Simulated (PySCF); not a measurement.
# What OPBE and PBE0 cost for P6H4

P6H4 (SMILES [pH]1[pH]p2[pH]p1[pH]2) has 10 atoms, and is taken here as neutral and with spin multiplicity 1. An NMR calculation at the PBE0/pcSseg-1 level (164 basis functions) took 21 s in PySCF, on 1 thread of an Arm Neoverse V1.

Neighbour distances: P–P 2.20 to 2.24 Å, P–H 1.40 to 1.41 Å. NMR calculations, computed with PySCF 2.14.0 (with in-house routines). Settings: density fitting. Hardware for each run: 1 thread of an Arm Neoverse V1.

| Method | Basis | Mean H shielding (ppm) | HOMO–LUMO gap (eV) | Wall time | Notes |
| --- | --- | --- | --- | --- | --- |
| OPBE | 6-311+G(2d,p) (234 functions) | 26.90 | 3.23 | 45 s |  |
| PBE0 | pcSseg-1 (164 functions) | 27.25 | 5.04 | 21 s | also field gradients |

No cost ratio is given, since the runs differ in settings.

Each time is the wall time of a single run on a host shared with other jobs, which makes it rough. Results belong to these settings; their convergence is not shown here.
